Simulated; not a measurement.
# Timings for CHFSSn: r²SCAN, CCSD(T) and more

CHFSSn (SMILES [F][Sn]1=[CH][S]1) has 5 atoms, and is taken here as neutral and with spin multiplicity 1. A run at the CCSD(T)/def2-TZVP level (155 basis functions) took 1.7 min, on 1 thread of an Arm Neoverse V1. Every run below took under five minutes.

Neighbour distances include: Sn–S 2.80 Å, Sn–F 1.98 Å, Sn–C 2.27 Å, C–S 1.64 Å. Single points, run with an electronic-structure code. Settings: core potential. Each one ran with 1 thread of an Arm Neoverse V1.

| Method | Basis | Energy (hartree) | Correlation energy (hartree) | HOMO–LUMO gap (eV) | Dipole (D) | Wall time | Notes |
| --- | --- | --- | --- | --- | --- | --- | --- |
| PBE0 | def2-TZVPD (188 functions) | −750.85211 | – | 3.89 | 3.03 | 12 s | also forces |
| CCSD(T) | def2-TZVP (155 functions) | −749.77125 | −0.92629 | – | – | 1.7 min | 11 frozen orbitals |

No ratio is drawn from the two times, since the runs differ in settings.

Another geometry was used too. Neighbour distances include: Sn–S 2.61 Å, Sn–F 2.06 Å, Sn–C 2.30 Å, C–S 1.65 Å. Single point, run with an electronic-structure code. Settings: def2-SVP (77 functions); no search from other starts; core potential. r²SCAN-D4 took 2.5 s on 1 thread of an Arm Neoverse V1. Result: energy −750.79160 hartree.

The CCSD(T)/def2-TZVP run was launched with `dft run input.yaml --threads 1 --pin off --max-ram 2610MiB --events-out events.jsonl --progress --plain --runs-dir runs`.

Times are wall-clock times, each measured once on a host shared with other jobs, which makes it rough. The times of the program are those of a development build of December 2026. Unless noted, its times include a search for a lower state from other starts. Results belong to these settings; their convergence is not shown here.
